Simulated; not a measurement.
# What r²SCAN and HSE06 cost for Hf15InO31

The system is a supercell of composition Hf15InO31 with a charge of +1 per cell. A run at the HSE06 level (47 atoms, 1×1×1 shifted k mesh) took 24 s, on one NVIDIA H100 GPU and 4 threads of an AMD EPYC 7R13 (Zen 3). Every run below took under a minute.

Cell: 47 atoms, edges of 10.192, 10.353 and 5.271 Å, angles of 90°, 99.6° and 90°, 11.67 Å³ per atom. Single points with forces, populations and analysis of states, computed with an electronic-structure code. Settings: a 1×1×1 shifted k mesh; no spin polarisation; symmetry off. Hardware for each run: one NVIDIA H100 GPU and 4 threads of an AMD EPYC 7R13 (Zen 3).
- r²SCAN (plane waves to 500 eV with PAW): 5.7 s; gap 4.10 eV, largest force 0.114 eV/Å
- HSE06 (plane waves to 420 eV with PAW): 24 s; gap 5.21 eV, largest force 0.208 eV/Å

No cost ratio is given, since the runs differ in settings.

The HSE06 run was launched with `dft run in.yaml --threads 4 --pin off --max-ram 61750MiB --runs-dir r --events-out ev --progress --plain --backend cuda --devices 0, --max-vram 37GiB`.

Times are wall-clock times, each measured once on a shared host, where other jobs can slow it. Other jobs may have used the GPU too. The times of the program are those of a development build of December 2026. Gaps lie between the cell's highest filled and lowest empty level on the k mesh. The 1×1×1 mesh is coarse, and a denser one would cost more. The results hold for the settings shown, and need not be converged.
